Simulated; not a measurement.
How long does CCSD(T) take for CH4BF2N?

CH4BF2N (SMILES NBC(F)F) has 9 atoms, and is taken here as neutral and with spin multiplicity 1. A run at the CCSD(T)/def2-TZVPP level (211 basis functions) took 3.0 min, on 2 threads of an Arm Neoverse V1. Every run below took under five minutes.

Neighbour distances include: C–F 1.37 Å, B–N 1.38 Å, B–C 1.60 Å, N–H 1.01 Å. Single points, computed with an electronic-structure code. Hardware for each run: 2 threads of an Arm Neoverse V1.

Method     Basis                       Energy (hartree)  Correlation energy (hartree)  HOMO–LUMO gap (eV)  Dipole (D)  Wall time  Notes
BLYP-D4    def2-TZVPP (211 functions)  −319.92681        –                             5.80                –           3.0 s
revPBE-D4  def2-TZVPP (211 functions)  −319.88833        –                             5.76                –           3.0 s
B97M-V     def2-TZVPP (211 functions)  −319.90462        –                             6.52                –           14 s
r²SCAN-D4  def2-TZVPP (211 functions)  −319.82528        –                             6.40                2.86        6.5 s      also forces
HSE06-D4   def2-TZVPP (211 functions)  −319.62996        –                             7.59                –           4.0 s
LC-ωPBE    def2-TZVPP (211 functions)  −319.79265        –                             13.55               –           3.3 s
PBE0-D4    def2-TZVPP (211 functions)  −319.64510        –                             8.39                –           3.7 s
B2PLYP     def2-TZVPP (211 functions)  −319.76946        –                             –                   –           7.0 s      5 frozen orbitals
MP2        def2-QZVPP (405 functions)  −319.45569        −1.05465                      –                   –           28 s       5 frozen orbitals
RPA@PBE    def2-TZVPP (211 functions)  −319.85523        −1.52559                      –                   –           7.5 s      5 frozen orbitals
CCSD(T)    def2-TZVPP (211 functions)  −319.41935        −1.03251                      –                   –           3.0 min    5 frozen orbitals

At the same numerical settings on the same kind of machine, B2PLYP/def2-TZVPP took about 2.4 times as long as BLYP-D4/def2-TZVPP, RPA@PBE/def2-TZVPP about 2.5 times and CCSD(T)/def2-TZVPP about 61 times. No ratio to BLYP-D4/def2-TZVPP is drawn for r²SCAN-D4/def2-TZVPP or MP2/def2-QZVPP, since the runs differ in settings.

The CCSD(T)/def2-TZVPP run was launched with:
    dft run in.yaml --threads 2 --pin off --events-out ev --progress --plain --max-ram 4352MiB

Times are wall-clock times, each measured once on a host shared with other jobs, which makes it rough. The times of the program are those of a development build of December 2026. Unless noted, its times include a search for a lower state from other starts. Results belong to these settings; their convergence is not shown here.
